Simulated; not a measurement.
# GdTiSi at 2 levels of theory: results, times and hardware

The system is a periodic cell of composition GdTiSi. A run at the r²SCAN level (24 atoms, 3×3×3 k mesh) took 71 s, on 8 threads of an Arm Neoverse V1.

Cell: 24 atoms, space group P4/nmm, edges of 8.047, 8.047 and 9.645 Å, angles of 114.7°, 114.7° and 90°, 21.01 Å³ per atom. Single point with forces, stress and populations, computed with an electronic-structure code. Settings: plane waves to 500 eV with PAW; a 3×3×3 k mesh; spin-polarised. r²SCAN took 71 s on 8 threads of an Arm Neoverse V1. Result: no gap, pressure 0.0 GPa, largest force 0.033 eV/Å, net moment 53.25 μB.

Another cell: 24 atoms, space group P4/nmm, edges of 8.011, 8.011 and 9.432 Å, angles of 115.1°, 115.1° and 90°, 20.17 Å³ per atom. Single point with forces, stress, populations and fields on a grid, run with an electronic-structure code. Settings: plane waves to 420 eV with PAW; a 3×3×3 k mesh; spin-polarised. PBEsol took 16 s on 8 threads of an Intel Xeon Platinum 8488C (Sapphire Rapids). Result: no gap, pressure −0.1 GPa, largest force 0.034 eV/Å, net moment 58.10 μB.

The r²SCAN run was launched with `dft run input.yaml --threads 8 --pin off --max-ram 14336MiB --backend cpu --events-out ev --progress --plain --runs-dir out`.

Each time is the wall time of a single run on a shared host, where other jobs can slow it. The program was a development build of December 2026, and later builds may differ in speed. Some runs may not have reached the lowest state. Results belong to these settings; their convergence is not shown here.
